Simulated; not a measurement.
# What r²SCAN and CCSD(T) cost for C4H7NO2S

C4H7NO2S (SMILES CNC(=S)CC(=O)O) has 15 atoms, and is taken here as neutral and with spin multiplicity 1. A run at the CCSD(T)/def2-SVP level (151 basis functions) finished in 58 s, on 4 threads of an Arm Neoverse V1.

Neighbour distances include: C–S 1.66 Å, C–O 1.21 to 1.34 Å, C–N 1.34 to 1.45 Å, C–C 1.51 to 1.53 Å. Single points, run with an electronic-structure code. Hardware for each run: 4 threads of an Arm Neoverse V1.

| Method | Basis | Energy (hartree) | Correlation energy (hartree) | Wall time | Notes |
| --- | --- | --- | --- | --- | --- |
| MP2 | def2-TZVPP (357 functions) | −758.93235 | −1.50097 | 13 s | 12 frozen orbitals |
| CCSD(T) | def2-SVP (151 functions) | −758.17306 | −1.29686 | 58 s | 12 frozen orbitals |

No ratio is drawn from the two times, since the runs differ in settings.

Another geometry was used too. Neighbour distances include: C–S 1.64 Å, C–O 1.20 to 1.33 Å, C–N 1.34 to 1.44 Å, C–C 1.51 to 1.52 Å. Single point, computed with an electronic-structure code. Settings: def2-SVP (151 functions); no search from other starts. r²SCAN-D4 took 2.6 s on 4 threads of an Arm Neoverse V1. Result: energy −759.43850 hartree.

The CCSD(T)/def2-SVP run was launched with `dft run input.yaml --threads 4 --pin off --max-ram 7830MiB --events-out events.jsonl --progress --plain --runs-dir runs`.

Each time is the wall time of a single run on a shared host, where other jobs can slow it. The program was a development build of December 2026, and later builds may differ in speed. Unless noted, its times include a search for a lower state from other starts. The results hold for the settings shown, and need not be converged.
